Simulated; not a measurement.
# UHfNb2C4 at 3 levels of theory: results, times and hardware

The system is a crystal of composition UHfNb2C4. A relaxation at fixed volume at the r²SCAN+rVV10+U level (8 atoms, 8×8×8 k mesh) took 2.7 min, on 8 threads of an Arm Neoverse V2, building on an earlier run. Every run below took under five minutes.

Starting cell: 8 atoms, space group R3m, edges of 11.153 Å, angles of 17°, 12.87 Å³ per atom. Relaxations at fixed volume, computed with an electronic-structure code. Further output: populations. Settings: an 8×8×8 k mesh; spin-polarised; started from an earlier run. Hardware for each run: 8 threads of an Arm Neoverse V2.
- LDA+U (plane waves to 420 eV with PAW; U = 4 eV on U): 52 s; no gap, net moment 2.02 μB
- PBE-D3(BJ)+U (plane waves to 420 eV with PAW; U = 4 eV on U): 41 s; no gap, net moment 2.03 μB
- r²SCAN+rVV10+U (plane waves to 500 eV with PAW; U = 2 eV on U): 2.7 min; no gap, net moment 1.99 μB

No ratio to PBE-D3(BJ)+U is drawn for r²SCAN+rVV10+U, since the runs differ in settings.

The r²SCAN+rVV10+U run was launched with `dft run input.yaml --threads 8 --pin off --max-ram 12288MiB --backend cpu --events-out ev --progress --plain --runs-dir out`.

Each time is the wall time of a single run on a shared host, where other jobs can slow it. The times of the program are those of a development build of December 2026. Some runs may not have reached the lowest state. The results hold for the settings shown, and need not be converged.
